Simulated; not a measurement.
# How long does r²SCAN take for C5H7O2P?

C5H7O2P (SMILES C#CP(=O)(O)C(=C)C) has 15 atoms, and is taken here as neutral and with spin multiplicity 1. A run at the r²SCAN-D4/def2-SVP level (151 basis functions) took 3.9 s, on 2 threads of an Intel Xeon at 2.7 GHz. Every run below took under ten seconds.

Neighbour distances include: P–O 1.47 to 1.61 Å, C–P 1.78 to 1.82 Å, C–C 1.20 to 1.49 Å, O–H 0.96 Å. Single points, computed with an electronic-structure code. Hardware for each run: 2 threads of an Intel Xeon at 2.7 GHz.

| Method | Basis | Energy (hartree) | Wall time | Notes |
| --- | --- | --- | --- | --- |
| r²SCAN-D4 | def2-SVP (151 functions) | −685.91095 | 3.9 s | no search from other starts |
| HF | STO-3G (51 functions) | −675.45447 | 0.57 s |  |

No cost ratio is given, since the runs differ in settings.

The r²SCAN-D4/def2-SVP run was launched with `dft run input.yaml --threads 2 --pin off --max-ram 5220MiB --events-out events.jsonl --progress --plain --runs-dir runs`.

Times are wall-clock times, each measured once on a shared host, where other jobs can slow it. The program was a development build of December 2026, and later builds may differ in speed. Unless noted, its times include a search for a lower state from other starts. Results belong to these settings; their convergence is not shown here.
